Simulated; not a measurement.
# C12H10O4S2 at 2 levels of theory: results, times and hardware

C12H10O4S2 (SMILES c1sc(-c2scc3c2OCCO3)c2c1OCCO2) has 28 atoms, and is taken here as neutral and with spin multiplicity 3, which need not be its ground state. A run at the PBE0-D4/def2-TZVP level (630 basis functions) needed 15 s, on one NVIDIA H100 GPU and 2 threads of an AMD EPYC 7R13 (Zen 3). Every run below took under a minute.

Neighbour distances: C–S 1.73 to 1.76 Å, C–O 1.36 to 1.43 Å, C–C 1.38 to 1.52 Å, C–H 1.09 to 1.12 Å. Single points, run with an electronic-structure code. Settings: def2-TZVP (630 functions); unrestricted; no search from other starts; density fitting. Each one ran with one NVIDIA H100 GPU and 2 threads of an AMD EPYC 7R13 (Zen 3).

| Method | Energy (hartree) | Wall time | Notes |
| --- | --- | --- | --- |
| PBE-D4 | −1559.55636 | 13 s | started from an earlier run |
| PBE0-D4 | −1559.63042 | 15 s |  |

No ratio is drawn from the two times, since the runs differ in settings.

The PBE0-D4 run was launched with `dft run in.yaml --threads 2 --pin off --events-out ev --progress --plain --max-ram 32768MiB --backend cuda --devices 0, --max-vram 18GiB`.

Times are wall-clock times, each measured once on a host shared with other jobs, which makes it rough. Other jobs may have used the GPU too. The program was a development build of December 2026, and later builds may differ in speed. Results belong to these settings; their convergence is not shown here.
